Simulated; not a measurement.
# What r²SCAN and HSE06 cost for Al32BiN31

The system is a supercell of composition Al32BiN31 with a charge of +1 per cell. A run at the HSE06 level (64 atoms, 1×1×1 shifted k mesh) needed 14 s, on one NVIDIA GB200 GPU and 8 threads of an Arm Neoverse V2. Every run below took under a minute.

Cell: 64 atoms, edges of 8.755 Å, angles of 90°, 10.49 Å³ per atom. Single points with forces, populations and analysis of states, computed with an electronic-structure code. Settings: a 1×1×1 shifted k mesh; spin-polarised; symmetry off. Each run used one NVIDIA GB200 GPU and 8 threads of an Arm Neoverse V2.
- r²SCAN (plane waves to 500 eV with PAW): 3.9 s; gap 0.55 eV, largest force 0.212 eV/Å, net moment 1.00 μB
- HSE06 (plane waves to 420 eV with PAW): 14 s; gap 1.07 eV, largest force 0.136 eV/Å, net moment 1.00 μB

No ratio is drawn from the two times, since the runs differ in settings.

The HSE06 run was launched with `dft run in.yaml --threads 8 --pin off --max-ram 118750MiB --runs-dir r --events-out ev --progress --plain --backend cuda --devices 0, --max-vram 170GiB`.

Each time is the wall time of a single run on a shared host, where other jobs can slow it. Other jobs may have used the GPU too. The program was a development build of December 2026, and later builds may differ in speed. With spin, its times can include a search for a lower state. Gaps lie between the cell's highest filled and lowest empty level on the k mesh. The 1×1×1 mesh is coarse, and a denser one would cost more. The results hold for the settings shown, and need not be converged.
